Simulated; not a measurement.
How long does CCSD(T) take for CuSO2?

CuSO2 has 4 atoms, and is taken here with a charge of +1 and with spin multiplicity 1. A run at the CCSD(T)/def2-TZVPPD level (198 basis functions) finished in 22 s, on 4 threads of an Arm Neoverse V1.

Neighbour distances: Cu–O 1.94 Å, S–O 1.42 to 1.47 Å. Single points, computed with an electronic-structure code. Each one ran with 4 threads of an Arm Neoverse V1.

Method     Basis                        Energy (hartree)  Correlation energy (hartree)  HOMO–LUMO gap (eV)  Wall time  Notes
PBE-D4     def2-TZVPPD (198 functions)  −2188.41437       –                             –                   1.8 s
revPBE-D4  def2-TZVPPD (198 functions)  −2188.76613       –                             –                   1.9 s
B97M-V     def2-TZVPPD (198 functions)  −2188.47259       –                             –                   7.0 s
r²SCAN-D4  def2-TZVPPD (198 functions)  −2188.85473       –                             –                   3.6 s
HF         STO-3G (37 functions)        −2160.82689       –                             –                   0.90 s
B3LYP-D4   def2-TZVPPD (198 functions)  −2189.03356       –                             –                   2.7 s
PBE0-D4    def2-TZVPPD (198 functions)  −2188.42952       –                             5.05                2.7 s
ωB97M-V    def2-TZVPPD (198 functions)  −2188.83072       –                             –                   7.0 s
B2PLYP     def2-TZVPPD (198 functions)  −2188.48223       –                             –                   5.5 s      16 frozen orbitals
MP2        def2-QZVPPD (311 functions)  −2187.28483       −1.19790                      –                   11 s       16 frozen orbitals
CCSD(T)    def2-TZVPPD (198 functions)  −2187.13197       −1.10475                      –                   22 s       16 frozen orbitals

At the same numerical settings on the same kind of machine, ωB97M-V/def2-TZVPPD took about 4.0 times as long as PBE-D4/def2-TZVPPD, B2PLYP/def2-TZVPPD about 3.1 times and CCSD(T)/def2-TZVPPD about 12 times. No ratio to PBE-D4/def2-TZVPPD is drawn for MP2/def2-QZVPPD, since the runs differ in settings.

The CCSD(T)/def2-TZVPPD run was launched with:
    dft run in.yaml --threads 4 --pin off --events-out ev --progress --plain --max-ram 9574MiB

Times are wall-clock times, each measured once on a host shared with other jobs, which makes it rough. The program was a development build of December 2026, and later builds may differ in speed. Unless noted, its times include a search for a lower state from other starts. Results belong to these settings; their convergence is not shown here.
